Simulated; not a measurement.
# How long does HSE06 take for Ca3O3?

Ca3O3 has 6 atoms, and is taken here with a charge of −1 and with spin multiplicity 2. A run at the HSE06-D4/def2-TZVPD level (228 basis functions) finished in 13 s, on 4 threads of an Arm Neoverse V2, building on an earlier run. Every run below took under a minute.

Neighbour distances: Ca–Ca 3.12 to 4.17 Å, Ca–O 1.98 to 2.36 Å. Single points, computed with an electronic-structure code. Settings: def2-TZVPD (228 functions); unrestricted; no search from other starts. Each run used 4 threads of an Arm Neoverse V2.

| Method | Energy (hartree) | Wall time | Notes |
| --- | --- | --- | --- |
| PBE-D4 | −2257.92586 | 6.0 s | started from an earlier run |
| HSE06-D4 | −2257.98318 | 13 s | started from an earlier run |
| PBE0-D4 | −2258.01728 | 14 s |  |

No ratio to PBE-D4 is drawn for HSE06-D4 or PBE0-D4, because of different settings or a start from an earlier run. The highest filled level lies above zero in at least one run, where the extra charge is then held only by the finite basis.

The HSE06-D4 run was launched with `dft run in.yaml --threads 4 --pin off --events-out ev --progress --plain --max-ram 4787MiB`.

Each time is the wall time of a single run on a shared host, where other jobs can slow it. The times of the program are those of a development build of December 2026. The results hold for the settings shown, and need not be converged.
